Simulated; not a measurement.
# How long does CCSDT(Q) take for BGeNH?

BGeNH has 4 atoms, and is taken here with a charge of +1 and with spin multiplicity 1. A run at the CCSDT(Q)/cc-pVDZ level (60 basis functions) took 12 s, on 1 thread of an Intel Xeon 6975P-C (Granite Rapids). Every run below took under a minute.

Neighbour distances: Ge–N 1.70 Å, B–Ge 2.17 Å, N–H 1.02 Å. Single points, run with an electronic-structure code. Settings: cc-pVDZ (60 functions). Each one ran with 1 thread of an Intel Xeon 6975P-C (Granite Rapids).

| Method | Energy (hartree) | Correlation energy (hartree) | Wall time | Notes |
| --- | --- | --- | --- | --- |
| PBE | −2156.27561 | – | 8.5 s | unrestricted |
| revPBE | −2156.52010 | – | 8.5 s | unrestricted |
| r²SCAN | −2156.62445 | – | 11 s | unrestricted; also forces |
| HF | −2154.60182 | – | 6.0 s | unrestricted |
| B3LYP | −2156.73058 | – | 4.2 s | unrestricted |
| PBE0 | −2156.31501 | – | 7.0 s | unrestricted; also forces |
| ωB97M-V | −2156.53677 | – | 9.5 s | unrestricted; also forces |
| B2PLYP | −2156.18349 | – | 11 s | 16 frozen orbitals; unrestricted |
| MP2 | −2154.83845 | −0.23664 | 9.5 s | 16 frozen orbitals; unrestricted; also forces |
| RPA@PBE | −2155.06621 | −0.55192 | 13 s | 16 frozen orbitals; unrestricted |
| MRCISD+Q(8,8) | −2154.93457 | – | 24 s | frozen core |
| CCSD(T) | −2154.93425 | −0.37436 | 4.8 s | 16 frozen orbitals; also forces |
| CCSDT(Q) | −2154.93978 | −0.37987 | 12 s | 16 frozen orbitals |

With matching settings and hardware, CCSDT(Q) took about 0.50 times as long as MRCISD+Q(8,8). A ratio under one can come from fewer iterations or a quieter host. No ratio to MRCISD+Q(8,8) is drawn for CCSD(T), since the runs differ in settings. ⟨S²⟩ of the unrestricted determinant reaches 1.34, against 0.00 for a pure spin state. CCSDT(Q) lies 5.53 millihartree below CCSD(T). The T1 diagnostic reaches 0.047, so coupled cluster is less dependable here than usual.

The CCSDT(Q) run was launched with `dft run in.yaml --threads 1 --pin off --events-out ev --progress --plain --max-ram 2393MiB`.

Times are wall-clock times, each measured once on a shared host, where other jobs can slow it. The program was a development build of December 2026, and later builds may differ in speed. Unless noted, its times include a search for a lower state from other starts. The results hold for the settings shown, and need not be converged.
